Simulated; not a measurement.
# What PBE and B2PLYP cost for Ga5H13O14

Ga5H13O14 has 32 atoms, and is taken here with a charge of +1 and with spin multiplicity 2. A run at the B2PLYP/def2-TZVP level (752 basis functions) finished in 43 s, on one NVIDIA H100 GPU and 2 threads of an AMD EPYC 7R13 (Zen 3), building on an earlier run. Every run below took under a minute.

Neighbour distances: Ga–Ga 2.86 Å, Ga–O 1.77 to 2.12 Å, O–H 0.97 to 1.03 Å. Single points, run with an electronic-structure code. Settings: def2-TZVP (752 functions); unrestricted; no search from other starts; density fitting. Hardware for each run: one NVIDIA H100 GPU and 2 threads of an AMD EPYC 7R13 (Zen 3).

| Method | Energy (hartree) | Wall time | Notes |
| --- | --- | --- | --- |
| PBE-D4 | −10683.54017 | 28 s | started from an earlier run |
| PBE0-D4 | −10683.66857 | 44 s |  |
| B2PLYP | −10683.52037 | 43 s | 59 frozen orbitals; started from an earlier run |

No ratio to PBE-D4 is drawn for PBE0-D4 or B2PLYP, because of different settings or a start from an earlier run. A busy host probably lengthened the run of PBE-D4.

The B2PLYP run was launched with `dft run in.yaml --threads 2 --pin off --events-out ev --progress --plain --max-ram 32768MiB --backend cuda --devices 0, --max-vram 18GiB`.

Each time is the wall time of a single run on a shared host, where other jobs can slow it. Other jobs may have used the GPU too. The program was a development build of December 2026, and later builds may differ in speed. The results hold for the settings shown, and need not be converged.
